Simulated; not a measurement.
# C2HBSn at 2 levels of theory: results, times and hardware

C2HBSn (SMILES C1=[C]2[Sn][B]12) has 5 atoms, and is taken here as neutral and with spin multiplicity 1. A run at the r²SCAN-D4/def2-SVP level (73 basis functions) needed 1.8 s, on 1 thread of an Arm Neoverse V2.

Neighbour distances include: Sn–C 2.24 Å, B–Sn 2.22 Å, C–C 1.36 Å, B–C 1.46 to 1.77 Å. Single points, run with an electronic-structure code. Each one ran with 1 thread of an Arm Neoverse V2.

| Method | Basis | Energy (hartree) | Wall time | Notes |
| --- | --- | --- | --- | --- |
| r²SCAN-D4 | def2-SVP (73 functions) | −315.75509 | 1.8 s | no search from other starts; core potential |
| HF | STO-3G (43 functions) | −6062.82283 | 0.50 s |  |

No ratio is drawn from the two times, since the runs differ in settings.

The r²SCAN-D4/def2-SVP run was launched with `dft run input.yaml --threads 1 --pin off --max-ram 2610MiB --events-out events.jsonl --progress --plain --runs-dir runs`.

Each time is the wall time of a single run on a shared host, where other jobs can slow it. The times of the program are those of a development build of December 2026. Unless noted, its times include a search for a lower state from other starts. The results hold for the settings shown, and need not be converged.
